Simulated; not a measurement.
# C2H6MoO2S: results and run times by method

C2H6MoO2S has 12 atoms, and is taken here with a charge of −1 and with spin multiplicity 2. A run at the B2GP-PLYP/def2-mTZVPP level (176 basis functions) finished in 30 s, on 4 threads of an Arm Neoverse V2. Every run below took under a minute.

Neighbour distances include: Mo–S 2.11 Å, Mo–O 1.67 to 1.84 Å, Mo–C 2.10 Å, C–O 1.41 Å. Single points, computed with an electronic-structure code. Settings: unrestricted; core potential. Hardware for each run: 4 threads of an Arm Neoverse V2.
- PBE (def2-TZVPP, 306 functions): 14 s; energy −696.55153 hartree
- B2GP-PLYP (def2-mTZVPP, 176 functions; 9 frozen orbitals; scalar-relativistic; also forces): 30 s; energy −697.37020 hartree

No cost ratio is given, since the runs differ in settings.

The B2GP-PLYP/def2-mTZVPP run was launched with `dft run in.yaml --threads 4 --pin off --events-out ev --progress --plain --max-ram 11315MiB`.

Times are wall-clock times, each measured once on a shared host, where other jobs can slow it. The program was a development build of December 2026, and later builds may differ in speed. Unless noted, its times include a search for a lower state from other starts. Results belong to these settings; their convergence is not shown here.
